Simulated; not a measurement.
C2H3BrFGa: results and run times by method

C2H3BrFGa (SMILES C=[CH][Ga]([F])[Br]) has 8 atoms, and is taken here as neutral and with spin multiplicity 1. A run at the CCSD(T)/def2-TZVPP level (231 basis functions) finished in 5.0 min, on 4 threads of an Arm Neoverse V1. Every run below took under ten minutes.

Neighbour distances include: Ga–Br 2.27 Å, Ga–F 1.75 Å, Ga–C 1.93 Å, C–C 1.33 Å. Single points, computed with an electronic-structure code. Each one ran with 4 threads of an Arm Neoverse V1.

Method     Basis                       Energy (hartree)  Correlation energy (hartree)  HOMO–LUMO gap (eV)  Dipole (D)  Wall time  Notes
LDA        def2-TZVPP (231 functions)  −4669.07536       –                             4.45                –           1.6 s
BLYP-D4    def2-TZVPP (231 functions)  −4677.09540       –                             4.51                –           2.7 s
B97M-V     def2-TZVPP (231 functions)  −4676.16070       –                             5.13                –           14 s
r²SCAN-D4  def2-TZVPP (231 functions)  −4676.91638       –                             5.06                3.08        7.0 s      also forces
HSE06-D4   def2-TZVPP (231 functions)  −4676.28498       –                             5.97                –           5.0 s
PBE0-D4    def2-TZVPP (231 functions)  −4676.28972       –                             6.74                –           4.7 s
ωB97X-V    def2-TZVPP (231 functions)  −4676.55754       –                             11.15               –           11 s
PBE-QIDH   def2-TZVPP (231 functions)  −4675.61667       –                             –                   –           8.0 s      21 frozen orbitals
MP2        def2-QZVPP (439 functions)  −4674.52251       −1.67076                      –                   –           31 s       21 frozen orbitals
RPA@PBE    def2-TZVPP (231 functions)  −4674.30111       −1.62633                      –                   –           7.0 s      21 frozen orbitals
CCSD(T)    def2-TZVPP (231 functions)  −4673.87197       −1.11778                      –                   –           5.0 min    21 frozen orbitals

On like hardware and at like settings, PBE-QIDH/def2-TZVPP took about 5.1 times as long as LDA/def2-TZVPP, RPA@PBE/def2-TZVPP about 4.5 times and CCSD(T)/def2-TZVPP about 190 times. No ratio to LDA/def2-TZVPP is drawn for r²SCAN-D4/def2-TZVPP or MP2/def2-QZVPP, since the runs differ in settings.

The CCSD(T)/def2-TZVPP run was launched with:
    dft run in.yaml --threads 4 --pin off --events-out ev --progress --plain --max-ram 10444MiB

Each time is the wall time of a single run on a host shared with other jobs, which makes it rough. The times of the program are those of a development build of December 2026. Unless noted, its times include a search for a lower state from other starts. The results hold for the settings shown, and need not be converged.
